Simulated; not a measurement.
# C3H7BF2O2: results and run times by method

C3H7BF2O2 (SMILES CC(B(O)O)C(F)F) has 15 atoms, and is taken here as neutral and with spin multiplicity 1. A run at the CCSD(T)/def2-SVP level (147 basis functions) needed 54 s, on 4 threads of an Arm Neoverse V1. Every run below took under a minute.

Neighbour distances include: C–F 1.36 to 1.39 Å, B–O 1.36 Å, C–C 1.51 to 1.54 Å, B–C 1.60 Å. Single points, run with an electronic-structure code. Each one ran with 4 threads of an Arm Neoverse V1.

| Method | Basis | Energy (hartree) | Correlation energy (hartree) | HOMO–LUMO gap (eV) | Dipole (D) | Wall time | Notes |
| --- | --- | --- | --- | --- | --- | --- | --- |
| PBE0 | def2-SVPD (228 functions) | −492.79074 | – | 9.15 | 1.07 | 7.2 s | also forces |
| MP2 | def2-TZVPP (346 functions) | −492.89111 | −1.58255 | – | – | 11 s | 8 frozen orbitals |
| CCSD(T) | def2-SVP (147 functions) | −492.04232 | −1.32224 | – | – | 54 s | 8 frozen orbitals |

No ratio to PBE0/def2-SVPD is drawn for MP2/def2-TZVPP or CCSD(T)/def2-SVP, since the runs differ in settings.

Another geometry was used too. Neighbour distances include: C–F 1.36 to 1.37 Å, B–O 1.34 to 1.35 Å, C–C 1.52 to 1.54 Å, B–C 1.62 Å. Single point, run with an electronic-structure code. Settings: def2-SVP (147 functions); no search from other starts. r²SCAN-D4 took 2.1 s on 4 threads of an Arm Neoverse V1. Result: energy −493.02637 hartree.

The CCSD(T)/def2-SVP run was launched with `dft run input.yaml --threads 4 --pin off --max-ram 7830MiB --events-out events.jsonl --progress --plain --runs-dir runs`.

Times are wall-clock times, each measured once on a shared host, where other jobs can slow it. The times of the program are those of a development build of December 2026. Unless noted, its times include a search for a lower state from other starts. Results belong to these settings; their convergence is not shown here.
